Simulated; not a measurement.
# The cost of calculations on GeSi2NH3

GeSi2NH3 (SMILES [SiH2]1[N+]2=[Ge-][SiH]12) has 7 atoms, and is taken here as neutral and with spin multiplicity 1. A run at the CCSD(T)/def2-SVP level (97 basis functions) needed 22 s, on 1 thread of an Arm Neoverse N1. Every run below took under a minute.

Neighbour distances include: Ge–Si 2.51 Å, Ge–N 1.76 Å, Si–Si 2.31 Å, Si–N 1.73 to 2.17 Å. Single points, computed with an electronic-structure code. Each run used 1 thread of an Arm Neoverse N1.
- MP2 (def2-TZVPP, 205 functions; 20 frozen orbitals): 20 s; energy −2710.10316 hartree, correlation energy −0.67912 hartree
- CCSD(T) (def2-SVP, 97 functions; 20 frozen orbitals): 22 s; energy −2709.50830 hartree, correlation energy −0.62426 hartree

No cost ratio is given, since the runs differ in settings.

The CCSD(T)/def2-SVP run was launched with `dft run input.yaml --threads 1 --pin off --max-ram 2610MiB --events-out events.jsonl --progress --plain --runs-dir runs`.

Times are wall-clock times, each measured once on a host shared with other jobs, which makes it rough. The times of the program are those of a development build of December 2026. Unless noted, its times include a search for a lower state from other starts. The results hold for the settings shown, and need not be converged.
